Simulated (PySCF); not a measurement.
# C7H13P: results and run times by method

C7H13P (SMILES CC(C)C1=CCCP1) has 21 atoms, and is taken here as neutral and with spin multiplicity 1. An NMR calculation at the PBE0/pcSseg-1 level (208 basis functions) took 36 s in PySCF, on 1 thread of an Arm Neoverse V1. Every run below took under a minute.

Neighbour distances: C–P 1.85 to 1.87 Å, C–C 1.34 to 1.53 Å, P–H 1.44 Å, C–H 1.09 to 1.11 Å. NMR calculations, computed with PySCF 2.14.0 (with in-house routines). Settings: pcSseg-1 (208 functions); density fitting. Hardware for each run: 1 thread of an Arm Neoverse V1.

| Method | Mean C shielding (ppm) | Mean H shielding (ppm) | HOMO–LUMO gap (eV) | Wall time | Notes |
| --- | --- | --- | --- | --- | --- |
| B97-2 | 121.5 | 29.25 | 6.34 | 35 s |  |
| PBE0 | 121.4 | 29.07 | 6.70 | 36 s | continuum solvent, dichloromethane |

No ratio is drawn from the two times, since the runs differ in settings.

Each time is the wall time of a single run on a host shared with other jobs, which makes it rough. The results hold for the settings shown, and need not be converged.
